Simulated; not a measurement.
# Zn15GaO16: results and run times by method

The system is a supercell of composition Zn15GaO16 with a charge of +1 per cell. A run at the HSE06 level (32 atoms, 1×1×1 shifted k mesh) took 65 s, on 8 threads of an AMD EPYC (Zen 3), building on an earlier run.

Cell: 32 atoms, edges of 6.560, 6.560 and 10.588 Å, angles of 90°, 90° and 120°, 12.33 Å³ per atom. Single points with forces, computed with an electronic-structure code. Settings: a 1×1×1 shifted k mesh; no spin polarisation. Each one ran with 8 threads of an AMD EPYC (Zen 3).
- PBE (plane waves to 550 eV with PAW (an earlier set)): 9.9 s; gap 3.19 eV, largest force 0.021 eV/Å
- r²SCAN (plane waves to 500 eV with PAW (an earlier set)): 12 s; gap 3.62 eV, largest force 0.193 eV/Å
- HSE06 (plane waves to 420 eV with PAW (an earlier set); started from an earlier run; also populations and analysis of states): 65 s; gap 5.02 eV, largest force 0.273 eV/Å

No ratio to PBE is drawn for r²SCAN or HSE06, since the runs differ in settings. At one k point in this cell, the results of HSE06 may be off.

The HSE06 run was launched with `dft run input.yaml --threads 8 --pin off --max-ram 19783MiB --backend cpu --events-out ev --progress --plain --runs-dir out`.

Each time is the wall time of a single run on a shared host, where other jobs can slow it. The program was a development build of December 2026, and later builds may differ in speed. Gaps lie between the cell's highest filled and lowest empty level on the k mesh. The 1×1×1 mesh is coarse, and a denser one would cost more. Results belong to these settings; their convergence is not shown here.
